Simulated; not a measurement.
# Si64H at 2 levels of theory: results, times and hardware

The system is a supercell of composition Si64H with a charge of +1 per cell. A run at the HSE06 level (65 atoms, 1×1×1 shifted k mesh) finished in 10 s, on one NVIDIA GB200 GPU and 8 threads of an Arm Neoverse V2. Every run below took under five minutes.

Starting cell: 65 atoms, edges of 10.888 Å, angles of 90°, 19.86 Å³ per atom. Relaxation of the atoms, computed with an electronic-structure code. Settings: plane waves to 500 eV with PAW; a 2×2×2 shifted k mesh; no spin polarisation. r²SCAN took 1.7 min on 4 threads of an Intel Xeon Platinum 8488C (Sapphire Rapids). Result: no gap.

Another structure of this composition: 65 atoms, edges of 10.866 Å, angles of 90°, 19.74 Å³ per atom. Single point with forces, populations and analysis of states, computed with an electronic-structure code. Settings: plane waves to 420 eV with PAW; a 1×1×1 shifted k mesh; no spin polarisation; symmetry off. HSE06 took 10 s on one NVIDIA GB200 GPU and 8 threads of an Arm Neoverse V2. Result: gap 1.59 eV, largest force 0.239 eV/Å.

The HSE06 run was launched with `dft run in.yaml --threads 8 --pin off --max-ram 118750MiB --runs-dir r --events-out ev --progress --plain --backend cuda --devices 0, --max-vram 170GiB`.

Each time is the wall time of a single run on a shared host, where other jobs can slow it. Other jobs may have used the GPU too. The program was a development build of December 2026, and later builds may differ in speed. Gaps lie between the cell's highest filled and lowest empty level on the k mesh. The results hold for the settings shown, and need not be converged.
